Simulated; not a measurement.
# C4H9F2In: results and run times by method

C4H9F2In (SMILES CCC[CH2][In]([F])[F]) has 16 atoms, and is taken here as neutral and with spin multiplicity 1. A run at the CCSD(T)/def2-SVP level (155 basis functions) finished in 2.5 min, on 2 threads of an Arm Neoverse V2. Every run below took under five minutes.

Neighbour distances: In–F 1.96 to 1.97 Å, In–C 2.15 Å, C–C 1.52 to 1.53 Å, C–H 1.10 to 1.11 Å. Single points, run with an electronic-structure code. Settings: core potential. Hardware for each run: 2 threads of an Arm Neoverse V2.

| Method | Basis | Energy (hartree) | Correlation energy (hartree) | Wall time | Notes |
| --- | --- | --- | --- | --- | --- |
| MP2 | def2-TZVPP (362 functions) | −546.50066 | −1.49621 | 25 s | 10 frozen orbitals |
| CCSD(T) | def2-SVP (155 functions) | −545.70056 | −1.13076 | 2.5 min | 10 frozen orbitals |

No cost ratio is given, since the runs differ in settings.

Another geometry was used too. Neighbour distances: In–F 2.00 Å, In–C 2.27 Å, C–C 1.50 to 1.53 Å, C–H 1.08 to 1.10 Å. Single point, computed with an electronic-structure code. Settings: def2-SVP (155 functions); no search from other starts; core potential. r²SCAN-D4 took 4.8 s on 2 threads of an Arm Neoverse V2. Result: energy −547.32540 hartree, HOMO–LUMO gap 4.69 eV.

The CCSD(T)/def2-SVP run was launched with `dft run input.yaml --threads 2 --pin off --max-ram 6090MiB --events-out events.jsonl --progress --plain --runs-dir runs`.

Times are wall-clock times, each measured once on a shared host, where other jobs can slow it. The times of the program are those of a development build of December 2026. Unless noted, its times include a search for a lower state from other starts. The results hold for the settings shown, and need not be converged.
